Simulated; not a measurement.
# CHClSi: results and run times by method

CHClSi has 4 atoms, and is taken here as neutral and with spin multiplicity 3, which need not be its ground state. A geometry optimisation at the PBE0/def2-TZVP level (111 basis functions) finished in 22 s, on 1 thread of an Intel Xeon 6975P-C (Granite Rapids). Every run below took under a minute.

Neighbour distances at the start: C–Cl 1.68 Å, Si–C 1.80 Å, Si–H 1.47 Å. Geometry optimisation, computed with an electronic-structure code. Settings: def2-TZVP (111 functions); unrestricted. PBE0 took 22 s on 1 thread of an Intel Xeon 6975P-C (Granite Rapids). Result: energy −787.95003 hartree, dipole 0.37 D.

Another geometry was used too. Neighbour distances: C–Cl 1.75 Å, Si–C 1.72 Å, Si–H 1.46 Å. Single point, run with an electronic-structure code. Settings: def2-SVP (55 functions); unrestricted; no search from other starts. r²SCAN-D4 took 4.8 s on 1 thread of an Arm Neoverse V1. Result: energy −787.82318 hartree.

The PBE0/def2-TZVP run was launched with `dft run in.yaml --threads 1 --pin off --events-out ev --progress --plain --max-ram 2176MiB`.

Each time is the wall time of a single run on a host shared with other jobs, which makes it rough. The times of the program are those of a development build of December 2026. Unless noted, its times include a search for a lower state from other starts. Results belong to these settings; their convergence is not shown here.
